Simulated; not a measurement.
# What HF and PBE0 cost for GeSiH5Cl2F

GeSiH5Cl2F has 10 atoms, and is taken here as neutral and with spin multiplicity 1. A geometry optimisation at the PBE0-D4/def2-SVP level (125 basis functions) took 42 s, on 4 threads of an Arm Neoverse N1.

Neighbour distances at the start include: Ge–Cl 2.15 Å, Ge–Si 2.33 Å, Ge–F 1.74 Å, Si–H 1.49 Å. No bond of normal length joins GeSiH3Cl2F and H2, which come within 2.15 Å. Geometry optimisation, computed with an electronic-structure code. Settings: def2-SVP (125 functions). PBE0-D4 took 42 s on 4 threads of an Arm Neoverse N1. Result: energy −3388.34281 hartree, dipole 3.06 D.

Neighbour distances at the start include: Ge–Cl 2.15 Å, Ge–Si 2.34 Å, Ge–F 1.72 Å, Si–H 1.47 to 1.48 Å. No bond of normal length joins GeSiH3Cl2F and H2, which come within 2.18 Å. Geometry optimisation, run with an electronic-structure code. Settings: def2-SVP (125 functions). HF took 30 s on 2 threads of an Arm Neoverse V1. Result: energy −3385.02017 hartree, dipole 3.44 D.

The PBE0-D4 run was launched with `dft run input.yaml --threads 4 --pin off --max-ram 5120MiB --backend cpu --events-out ev --progress --plain --runs-dir out`.

Each time is the wall time of a single run on a shared host, where other jobs can slow it. The program was a development build of December 2026, and later builds may differ in speed. Unless noted, its times include a search for a lower state from other starts. The results hold for the settings shown, and need not be converged.
